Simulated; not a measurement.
# The cost of calculations on InSi3H7

InSi3H7 has 11 atoms, and is taken here as neutral and with spin multiplicity 1. A run at the r²SCAN-D4/def2-SVP level (115 basis functions) took 1.3 s, on 2 threads of an Intel Xeon 6975P-C (Granite Rapids). Every run below took under ten seconds.

Neighbour distances: In–Si 2.78 to 3.11 Å, Si–Si 2.35 Å, Si–H 1.49 to 1.56 Å. Single points, run with an electronic-structure code. Each run used 2 threads of an Intel Xeon 6975P-C (Granite Rapids).
- r²SCAN-D4 (def2-SVP, 115 functions; no search from other starts; core potential): 1.3 s; energy −1062.45007 hartree, HOMO–LUMO gap 2.15 eV
- HF (STO-3G, 61 functions): 0.42 s; energy −6543.60795 hartree

No cost ratio is given, since the runs differ in settings.

The r²SCAN-D4/def2-SVP run was launched with `dft run input.yaml --threads 2 --pin off --max-ram 4350MiB --events-out events.jsonl --progress --plain --runs-dir runs`.

Each time is the wall time of a single run on a shared host, where other jobs can slow it. The times of the program are those of a development build of December 2026. Unless noted, its times include a search for a lower state from other starts. The results hold for the settings shown, and need not be converged.
